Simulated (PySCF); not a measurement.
# Timings for C5H5S: LDA and M06-2X

C5H5S (SMILES CC#C[CH]C=S) has 11 atoms, and is taken here as neutral and with spin multiplicity 2. A run at the M06-2X/def2-TZVP level (222 basis functions) finished in 96 s in PySCF, on 1 thread of an Intel Xeon at 2.5 GHz.

Neighbour distances: C–S 1.67 Å, C–C 1.22 to 1.45 Å, C–H 1.10 Å. Single points, computed with PySCF 2.14.0 (with in-house routines). Settings: def2-TZVP (222 functions); unrestricted; density fitting. Each one ran with 1 thread of an Intel Xeon at 2.5 GHz.

| Method | Energy (hartree) | Dipole (D) | Wall time |
| --- | --- | --- | --- |
| LDA | −588.55104 | 4.89 | 49 s |
| M06-2X | −591.60142 | 4.39 | 96 s |

No ratio is drawn from the two times, since the runs differ in settings.

Each time is the wall time of a single run on a shared host, where other jobs can slow it. The results hold for the settings shown, and need not be converged.
